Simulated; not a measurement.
# Timings for Be31AlSe32: PBEsol and HSE06

The system is a supercell of composition Be31AlSe32. A run at the HSE06 level (64 atoms, 1×1×1 shifted k mesh) needed 33 s, on one NVIDIA GB200 GPU and 8 threads of an Arm Neoverse V2. Every run below took under a minute.

Cell: 64 atoms, edges of 10.258 Å, angles of 90°, 16.86 Å³ per atom. Single point with forces, populations and analysis of states, computed with an electronic-structure code. Settings: plane waves to 420 eV with PAW; a 1×1×1 shifted k mesh; spin-polarised; symmetry off. HSE06 took 33 s on one NVIDIA GB200 GPU and 8 threads of an Arm Neoverse V2. Result: largest force 0.151 eV/Å.

At one k point in this cell, the results of HSE06 may be off.

Starting cell: 64 atoms, edges of 10.258 Å, angles of 90°, 16.86 Å³ per atom. Its atoms' positions may differ from those above. Relaxation of the atoms, computed with an electronic-structure code. Further output: populations. Settings: plane waves to 420 eV with PAW; a 1×1×1 shifted k mesh; spin-polarised; symmetry off. PBEsol took 4.6 s on one NVIDIA GB200 GPU and 8 threads of an Arm Neoverse V2. Result: gap 0.16 eV, net moment 1.00 μB.

The HSE06 run was launched with `dft run in.yaml --threads 8 --pin off --max-ram 118750MiB --runs-dir r --events-out ev --progress --plain --backend cuda --devices 0, --max-vram 170GiB`.

Times are wall-clock times, each measured once on a host shared with other jobs, which makes it rough. Other jobs may have used the GPU too. The times of the program are those of a development build of December 2026. With spin, its times can include a search for a lower state. Gaps lie between the cell's highest filled and lowest empty level on the k mesh. The results hold for the settings shown, and need not be converged.
